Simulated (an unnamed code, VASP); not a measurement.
Li2HfO3: results and run times by method

The system is a crystal of composition Li2HfO3. A relaxation of cell and atoms at the r²SCAN+rVV10 level (6 atoms, 10×10×10 k mesh) needed 3.2 min in the unnamed code, on 2 threads of an Intel Xeon at 2.7 GHz.

Starting cell: 6 atoms, space group Immm, edges of 6.529 Å, angles of 152.1°, 144.4° and 45.8°, 12.61 Å³ per atom. Relaxation of cell and atoms, run with the unnamed code. Settings: plane waves to 500 eV with PAW; a 10×10×10 k mesh; no spin polarisation. r²SCAN+rVV10 took 3.2 min on 2 threads of an Intel Xeon at 2.7 GHz. Result: relaxed volume 12.55 Å³/atom, no gap.

Starting cell: 6 atoms, space group Immm, edges of 5.518 Å, angles of 146.9°, 134.6° and 57.3°, 10.80 Å³ per atom. Relaxation of cell and atoms, run with VASP 6.6.1. Settings: plane waves to 750 eV with PAW (Hf_pv, Li_sv, O); an 8×8×8 k mesh; no spin polarisation; PBEsol. Result: relaxed volume 9.70 Å³/atom, gap 4.06 eV.

The r²SCAN+rVV10 run was launched with:
    dft run input.yaml --threads 2 --pin off --max-ram 2211MiB --backend cpu --events-out ev --progress --plain --runs-dir out

Each time is the wall time of a single run on a host shared with other jobs, which makes it rough. The unnamed code was a development build of December 2026, and later builds may differ in speed. Gaps are read on the k mesh, which can miss the band edges. Results belong to these settings; their convergence is not shown here.
